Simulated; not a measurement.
# How long does B3LYP5 take for CH5AlBrGa?

CH5AlBrGa (SMILES [CH3][Al]([GaH2])[Br]) has 9 atoms, and is taken here as neutral and with spin multiplicity 3, which need not be its ground state. A run at the B3LYP5/aug-cc-pVTZ level (329 basis functions) needed 18 s, on one NVIDIA H100 GPU and 2 threads of an AMD EPYC 7R13 (Zen 3). Every run below took under a minute.

Neighbour distances include: Al–Br 2.29 Å, Ga–Al 2.51 Å, Al–C 1.95 Å, Ga–H 1.58 Å. Single points, run with an electronic-structure code.

| Method | Basis | Energy (hartree) | Wall time | Hardware | Notes |
| --- | --- | --- | --- | --- | --- |
| B3LYP5 | aug-cc-pVTZ (329 functions) | −4782.36708 | 18 s | 1 × NVIDIA H100 + 2 threads, AMD EPYC 7R13 (Zen 3) | unrestricted |
| r²SCANh | x2c-TZVPPall (239 functions) | −4834.00581 | 46 s | 2 threads, AMD EPYC 7R13 (Zen 3) | restricted open-shell |

No ratio is drawn from the two times, since the runs differ in hardware and settings.

The B3LYP5/aug-cc-pVTZ run was launched with `dft run in.yaml --threads 2 --pin off --events-out ev --progress --plain --max-ram 22528MiB --backend cuda --devices 0, --max-vram 18GiB`.

Each time is the wall time of a single run on a host shared with other jobs, which makes it rough. Other jobs may have used the GPU too. The program was a development build of December 2026, and later builds may differ in speed. Unless noted, its times include a search for a lower state from other starts. Results belong to these settings; their convergence is not shown here.
